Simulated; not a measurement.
Timings for ZrF2: LDA and r²SCAN

The system is a crystal of composition ZrF2. A run at the r²SCAN level (6 atoms, 6×6×6 k mesh) needed 15 s, on 1 thread of an Intel Xeon Platinum 8375C (Ice Lake). Every run below took under five minutes.

Starting cell: 6 atoms, space group I4_1/amd, edges of 5.762 Å, angles of 141.3°, 141.3° and 55.9°, 12.38 Å³ per atom. Relaxation of cell and atoms, run with an electronic-structure code. Settings: plane waves to 420 eV with PAW; an 8×8×8 k mesh; no spin polarisation. LDA took 1.7 min on 1 thread of a virtual AMD Turin (Zen 5). Result: relaxed volume 12.79 Å³/atom, no gap.

Another cell: 6 atoms, space group I4_1/amd, edges of 5.825 Å, angles of 141.3°, 141.3° and 55.9°, 12.79 Å³ per atom. Single point with forces and stress, computed with an electronic-structure code. Settings: plane waves to 500 eV with PAW; a 6×6×6 k mesh; no spin polarisation. r²SCAN took 15 s on 1 thread of an Intel Xeon Platinum 8375C (Ice Lake). Result: no gap, pressure 54.5 GPa, largest force 0.967 eV/Å.

The forces show that the atoms are well away from equilibrium.

The r²SCAN run was launched with:
    dft run input.yaml --threads 1 --pin off --max-ram 2560MiB --backend cpu --events-out ev --progress --plain --runs-dir out

Each time is the wall time of a single run on a host shared with other jobs, which makes it rough. The times of the program are those of a development build of December 2026. The results hold for the settings shown, and need not be converged.
